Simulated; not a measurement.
# How long does CCSD(T) take for ZnAlSiH3F?

ZnAlSiH3F has 7 atoms, and is taken here with a charge of +1 and with spin multiplicity 1. A run at the CCSD(T)/def2-SVP level (96 basis functions) took 26 s, on 1 thread of an Intel Xeon at 2.5 GHz (Skylake/Cascade Lake). Every run below took under a minute.

Neighbour distances: Zn–Al 2.61 Å, Al–Si 2.46 Å, Al–F 1.67 Å, Si–H 1.50 Å. Single points, run with an electronic-structure code. Hardware for each run: 1 thread of an Intel Xeon at 2.5 GHz (Skylake/Cascade Lake).

| Method | Basis | Energy (hartree) | Correlation energy (hartree) | HOMO–LUMO gap (eV) | Wall time | Notes |
| --- | --- | --- | --- | --- | --- | --- |
| PBE0 | def2-TZVPD (204 functions) | −2412.24969 | – | 4.60 | 32 s | also forces |
| MP2 | def2-TZVPP (221 functions) | −2410.98596 | −1.25181 | – | 28 s | 16 frozen orbitals |
| CCSD(T) | def2-SVP (96 functions) | −2409.89228 | −0.71998 | – | 26 s | 16 frozen orbitals |

No ratio to PBE0/def2-TZVPD is drawn for MP2/def2-TZVPP or CCSD(T)/def2-SVP, since the runs differ in settings.

Another geometry was used too. Neighbour distances: Zn–Al 2.66 Å, Al–Si 2.45 Å, Al–F 1.65 Å, Si–H 1.48 Å. Single point, run with an electronic-structure code. Settings: def2-SVP (96 functions); no search from other starts. r²SCAN-D4 took 5.7 s on 1 thread of an Intel Xeon at 2.5 GHz (Skylake/Cascade Lake). Result: energy −2412.13811 hartree, HOMO–LUMO gap 3.29 eV.

The CCSD(T)/def2-SVP run was launched with `dft run input.yaml --threads 1 --pin off --max-ram 2610MiB --events-out events.jsonl --progress --plain --runs-dir runs`.

Each time is the wall time of a single run on a host shared with other jobs, which makes it rough. The program was a development build of December 2026, and later builds may differ in speed. Unless noted, its times include a search for a lower state from other starts. Results belong to these settings; their convergence is not shown here.
